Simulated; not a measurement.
# PtBi4Te: results and run times by method

The system is a crystal of composition PtBi4Te. A run at the r²SCAN level (6 atoms, 12×12×4 k mesh) finished in 89 s, on 1 thread of an Intel Xeon Platinum 8259CL (Cascade Lake). Every run below took under ten minutes.

Starting cell: 6 atoms, space group P-3m1, edges of 4.271, 4.271 and 11.524 Å, angles of 90°, 90° and 120°, 30.34 Å³ per atom. Relaxation of cell and atoms, run with an electronic-structure code. Settings: plane waves to 420 eV with PAW; a 12×12×4 k mesh; no spin polarisation. PBE took 6.6 min on 1 thread of an Intel Xeon Platinum 8259CL (Cascade Lake). Result: relaxed volume 30.46 Å³/atom, no gap.

Another cell: 6 atoms, space group P-3m1, edges of 4.151, 4.151 and 12.249 Å, angles of 90°, 90° and 120°, 30.46 Å³ per atom. Single point with forces and stress, run with an electronic-structure code. Settings: plane waves to 500 eV with PAW; a 12×12×4 k mesh; no spin polarisation. r²SCAN took 89 s on 1 thread of an Intel Xeon Platinum 8259CL (Cascade Lake). Result: no gap, pressure −1.4 GPa, largest force 0.154 eV/Å.

The r²SCAN run was launched with `dft run input.yaml --threads 1 --pin off --max-ram 2560MiB --backend cpu --events-out ev --progress --plain --runs-dir out`.

Times are wall-clock times, each measured once on a host shared with other jobs, which makes it rough. The program was a development build of December 2026, and later builds may differ in speed. Results belong to these settings; their convergence is not shown here.
